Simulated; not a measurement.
# The cost of calculations on C10H10F4O2

C10H10F4O2 has 26 atoms, and is taken here with a charge of −1 and with spin multiplicity 2. A run at the PBE0-D4/def2-SVP level (274 basis functions) needed 35 s, on 4 threads of an Arm Neoverse V2. Every run below took under a minute.

Neighbour distances: C–F 1.37 to 1.38 Å, C–O 1.35 to 1.43 Å, C–C 1.39 to 1.56 Å, C–H 1.10 to 1.11 Å. Single points, run with an electronic-structure code. Settings: def2-SVP (274 functions); unrestricted; no search from other starts. Each one ran with 4 threads of an Arm Neoverse V2.

| Method | Energy (hartree) | Wall time | Notes |
| --- | --- | --- | --- |
| PBE-D4 | −935.16453 | 18 s | started from an earlier run |
| PBE0-D4 | −935.19377 | 35 s |  |

No ratio is drawn from the two times, since the runs differ in settings. The highest filled level lies above zero in at least one run, where the extra charge is then held only by the finite basis.

The PBE0-D4 run was launched with `dft run in.yaml --threads 4 --pin off --events-out ev --progress --plain --max-ram 6963MiB`.

Times are wall-clock times, each measured once on a host shared with other jobs, which makes it rough. The times of the program are those of a development build of December 2026. The results hold for the settings shown, and need not be converged.
